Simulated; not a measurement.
# C11H21Cl3Si: results and run times by method

C11H21Cl3Si has 36 atoms, and is taken here with a charge of +1 and with spin multiplicity 2. A run at the PBE0-D4/def2-TZVP level (615 basis functions) took 12 s, on one NVIDIA H100 GPU and 2 threads of an AMD EPYC 7R13 (Zen 3). Every run below took under a minute.

Neighbour distances: Si–Cl 2.07 to 2.08 Å, Si–C 1.87 Å, C–C 1.34 to 1.54 Å, C–H 1.10 to 1.11 Å. Single points, run with an electronic-structure code. Settings: def2-TZVP (615 functions); unrestricted; no search from other starts; density fitting. Each one ran with one NVIDIA H100 GPU and 2 threads of an AMD EPYC 7R13 (Zen 3).
- PBE-D4 (started from an earlier run): 9.0 s; energy −2100.67092 hartree
- PBE0-D4: 12 s; energy −2100.86152 hartree
- ωB97X-V (started from an earlier run): 13 s; energy −2101.56770 hartree

No ratio to PBE-D4 is drawn for PBE0-D4 or ωB97X-V, because of different settings or a start from an earlier run.

The PBE0-D4 run was launched with `dft run in.yaml --threads 2 --pin off --events-out ev --progress --plain --max-ram 32768MiB --backend cuda --devices 0, --max-vram 18GiB`.

Each time is the wall time of a single run on a shared host, where other jobs can slow it. Other jobs may have used the GPU too. The program was a development build of December 2026, and later builds may differ in speed. Results belong to these settings; their convergence is not shown here.
